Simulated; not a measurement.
# The cost of calculations on C6H18BN

C6H18BN has 26 atoms, and is taken here with a charge of +1 and with spin multiplicity 2. A run at the PBE0-D4/def2-TZVP level (356 basis functions) took 26 s, on 4 threads of an Arm Neoverse V2, building on an earlier run.

Neighbour distances include: B–N 1.62 Å, C–C 1.49 to 1.54 Å, B–C 1.60 to 1.80 Å, N–H 1.03 Å. Single points, computed with an electronic-structure code. Settings: def2-TZVP (356 functions); unrestricted; no search from other starts; started from an earlier run. Hardware for each run: 4 threads of an Arm Neoverse V2.

| Method | Energy (hartree) | Wall time |
| --- | --- | --- |
| PBE-D4 | −318.49528 | 10 s |
| PBE0-D4 | −318.54946 | 26 s |

No ratio is drawn from the two times, because of a start from an earlier run.

The PBE0-D4 run was launched with `dft run in.yaml --threads 4 --pin off --events-out ev --progress --plain --max-ram 4787MiB`.

Each time is the wall time of a single run on a shared host, where other jobs can slow it. The program was a development build of December 2026, and later builds may differ in speed. The results hold for the settings shown, and need not be converged.
